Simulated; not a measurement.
# CH5GaOSi at 11 levels of theory: results, times and hardware

CH5GaOSi (SMILES O[CH]1[SiH2][GaH]1) has 9 atoms, and is taken here as neutral and with spin multiplicity 1. A run at the CCSD(T)/def2-TZVPP level (222 basis functions) took 1.9 min, on 4 threads of an Arm Neoverse V1. Every run below took under five minutes.

Neighbour distances include: Ga–Si 2.35 Å, Ga–C 2.03 Å, Si–C 1.89 Å, C–O 1.40 Å. Single points, run with an electronic-structure code. Hardware for each run: 4 threads of an Arm Neoverse V1.

| Method | Basis | Energy (hartree) | Correlation energy (hartree) | HOMO–LUMO gap (eV) | Dipole (D) | Wall time | Notes |
| --- | --- | --- | --- | --- | --- | --- | --- |
| LDA | def2-TZVPP (222 functions) | −2325.55510 | – | 2.05 | – | 1.4 s |  |
| revPBE-D4 | def2-TZVPP (222 functions) | −2330.44646 | – | 2.21 | – | 2.2 s |  |
| B97M-V | def2-TZVPP (222 functions) | −2330.19397 | – | 2.46 | – | 10 s |  |
| r²SCAN-D4 | def2-TZVPP (222 functions) | −2330.56051 | – | 2.56 | 1.08 | 5.5 s | also forces |
| BHLYP-D4 | def2-TZVPP (222 functions) | −2330.56891 | – | 5.68 | – | 3.5 s |  |
| HSE06-D4 | def2-TZVPP (222 functions) | −2330.14652 | – | 3.22 | – | 3.5 s |  |
| PBE0-D4 | def2-TZVPP (222 functions) | −2330.15962 | – | 3.98 | – | 3.3 s |  |
| PBE-QIDH | def2-TZVPP (222 functions) | −2329.70855 | – | – | – | 6.5 s | 16 frozen orbitals |
| MP2 | def2-QZVPP (423 functions) | −2328.88242 | −1.04769 | – | – | 21 s | 16 frozen orbitals |
| RPA@PBE | def2-TZVPP (222 functions) | −2328.94872 | −1.24077 | – | – | 5.5 s | 16 frozen orbitals |
| CCSD(T) | def2-TZVPP (222 functions) | −2328.60148 | −0.82109 | – | – | 1.9 min | 16 frozen orbitals |

On like hardware and at like settings, PBE-QIDH/def2-TZVPP took about 4.8 times as long as LDA/def2-TZVPP, RPA@PBE/def2-TZVPP about 4.1 times and CCSD(T)/def2-TZVPP about 84 times. No ratio to LDA/def2-TZVPP is drawn for r²SCAN-D4/def2-TZVPP or MP2/def2-QZVPP, since the runs differ in settings.

The CCSD(T)/def2-TZVPP run was launched with `dft run in.yaml --threads 4 --pin off --events-out ev --progress --plain --max-ram 10444MiB`.

Each time is the wall time of a single run on a host shared with other jobs, which makes it rough. The program was a development build of December 2026, and later builds may differ in speed. Unless noted, its times include a search for a lower state from other starts. Results belong to these settings; their convergence is not shown here.
